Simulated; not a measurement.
# Y32N33: results and run times by method

The system is a supercell of composition Y32N33. A run at the HSE06 level (65 atoms, 1×1×1 shifted k mesh) needed 29 s, on one NVIDIA GB200 GPU and 8 threads of an Arm Neoverse V2. Every run below took under a minute.

Cell: 65 atoms, edges of 9.713 Å, angles of 90°, 14.10 Å³ per atom. Single point with forces, populations and analysis of states, computed with an electronic-structure code. Settings: plane waves to 420 eV with PAW; a 1×1×1 shifted k mesh; spin-polarised; symmetry off. HSE06 took 29 s on one NVIDIA GB200 GPU and 8 threads of an Arm Neoverse V2. Result: gap 1.51 eV, largest force 0.117 eV/Å, net moment 3.00 μB.

Starting cell: 65 atoms, edges of 9.713 Å, angles of 90°, 14.10 Å³ per atom. Its atoms' positions may differ from those above. Relaxation of the atoms, run with an electronic-structure code. Further output: populations. Settings: plane waves to 420 eV with PAW; a 1×1×1 shifted k mesh; spin-polarised; symmetry off. PBEsol took 5.4 s on one NVIDIA GB200 GPU and 8 threads of an Arm Neoverse V2. Result: gap 0.70 eV, net moment 3.00 μB.

The HSE06 run was launched with `dft run in.yaml --threads 8 --pin off --max-ram 118750MiB --runs-dir r --events-out ev --progress --plain --backend cuda --devices 0, --max-vram 170GiB`.

Times are wall-clock times, each measured once on a shared host, where other jobs can slow it. Other jobs may have used the GPU too. The times of the program are those of a development build of December 2026. With spin, its times can include a search for a lower state. Gaps lie between the cell's highest filled and lowest empty level on the k mesh. Results belong to these settings; their convergence is not shown here.
